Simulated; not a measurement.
# C4H7BOSi: results and run times by method

C4H7BOSi (SMILES BC1=C[SiH2]C=C1O) has 14 atoms, and is taken here as neutral and with spin multiplicity 1. A run at the r²SCAN-D4/def2-SVP level (137 basis functions) took 2.0 s, on 2 threads of an Intel Xeon Platinum 8488C (Sapphire Rapids). Every run below took under ten seconds.

Neighbour distances include: Si–C 1.86 to 1.89 Å, C–O 1.35 Å, C–C 1.35 to 1.49 Å, B–C 1.54 Å. Single points, run with an electronic-structure code. Each run used 2 threads of an Intel Xeon Platinum 8488C (Sapphire Rapids).

| Method | Basis | Energy (hartree) | HOMO–LUMO gap (eV) | Wall time | Notes |
| --- | --- | --- | --- | --- | --- |
| r²SCAN-D4 | def2-SVP (137 functions) | −545.68854 | 2.11 | 2.0 s | no search from other starts |
| HF | STO-3G (46 functions) | −537.45389 | – | 0.28 s |  |

No ratio is drawn from the two times, since the runs differ in settings.

The r²SCAN-D4/def2-SVP run was launched with `dft run input.yaml --threads 2 --pin off --max-ram 5220MiB --events-out events.jsonl --progress --plain --runs-dir runs`.

Each time is the wall time of a single run on a shared host, where other jobs can slow it. The program was a development build of December 2026, and later builds may differ in speed. Unless noted, its times include a search for a lower state from other starts. The results hold for the settings shown, and need not be converged.
